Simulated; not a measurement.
# The cost of calculations on C7H7OP

C7H7OP (SMILES C=Cc1ccc(O)pc1) has 16 atoms, and is taken here as neutral and with spin multiplicity 1. A run at the r²SCAN-D4/def2-SVP level (165 basis functions) took 5.4 s, on 2 threads of an Arm Neoverse V1. Every run below took under ten seconds.

Neighbour distances include: C–P 1.73 to 1.75 Å, C–O 1.36 Å, C–C 1.33 to 1.46 Å, O–H 0.97 Å. Single points, run with an electronic-structure code. Hardware for each run: 2 threads of an Arm Neoverse V1.
- r²SCAN-D4 (def2-SVP, 165 functions; no search from other starts): 5.4 s; energy −686.92072 hartree, HOMO–LUMO gap 3.47 eV
- HF (STO-3G, 56 functions): 0.48 s; energy −676.58646 hartree

No ratio is drawn from the two times, since the runs differ in settings.

The r²SCAN-D4/def2-SVP run was launched with `dft run input.yaml --threads 2 --pin off --max-ram 5220MiB --events-out events.jsonl --progress --plain --runs-dir runs`.

Times are wall-clock times, each measured once on a host shared with other jobs, which makes it rough. The times of the program are those of a development build of December 2026. Unless noted, its times include a search for a lower state from other starts. Results belong to these settings; their convergence is not shown here.
